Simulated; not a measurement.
CH3AlFNS: results and run times by method

CH3AlFNS (SMILES F[C]1(S)[NH][AlH]1) has 8 atoms, and is taken here as neutral and with spin multiplicity 1. A run at the CCSD(T)/def2-TZVPP level (219 basis functions) took 2.3 min, on 2 threads of an Arm Neoverse V1. Every run below took under five minutes.

Neighbour distances include: C–S 1.80 Å, Al–N 1.74 Å, Al–C 1.93 Å, C–F 1.39 Å. Single points, computed with an electronic-structure code. Hardware for each run: 2 threads of an Arm Neoverse V1.

Method     Basis                       Energy (hartree)  Correlation energy (hartree)  HOMO–LUMO gap (eV)  Dipole (D)  Wall time  Notes
BLYP-D4    def2-TZVPP (219 functions)  −835.17060        –                             3.23                –           3.3 s
revPBE-D4  def2-TZVPP (219 functions)  −835.02535        –                             3.29                –           3.3 s
B97M-V     def2-TZVPP (219 functions)  −834.98653        –                             3.66                –           16 s
r²SCAN-D4  def2-TZVPP (219 functions)  −835.04445        –                             3.75                2.71        8.0 s      also forces
HSE06-D4   def2-TZVPP (219 functions)  −834.71466        –                             4.34                –           5.5 s
PBE0-D4    def2-TZVPP (219 functions)  −834.73696        –                             5.10                –           4.7 s
ωB97X-V    def2-TZVPP (219 functions)  −835.02419        –                             9.23                –           13 s
PBE-QIDH   def2-TZVPP (219 functions)  −834.52672        –                             –                   –           8.5 s      13 frozen orbitals
MP2        def2-QZVPP (401 functions)  −833.96665        −0.94185                      –                   –           28 s       13 frozen orbitals
RPA@PBE    def2-TZVPP (219 functions)  −834.32097        −1.39144                      –                   –           8.0 s      13 frozen orbitals
CCSD(T)    def2-TZVPP (219 functions)  −833.93596        −0.93848                      –                   –           2.3 min    13 frozen orbitals

On like hardware and at like settings, PBE-QIDH/def2-TZVPP took about 2.6 times as long as BLYP-D4/def2-TZVPP, RPA@PBE/def2-TZVPP about 2.5 times and CCSD(T)/def2-TZVPP about 42 times. No ratio to BLYP-D4/def2-TZVPP is drawn for r²SCAN-D4/def2-TZVPP or MP2/def2-QZVPP, since the runs differ in settings.

The CCSD(T)/def2-TZVPP run was launched with:
    dft run in.yaml --threads 2 --pin off --events-out ev --progress --plain --max-ram 4352MiB

Each time is the wall time of a single run on a host shared with other jobs, which makes it rough. The times of the program are those of a development build of December 2026. Unless noted, its times include a search for a lower state from other starts. Results belong to these settings; their convergence is not shown here.
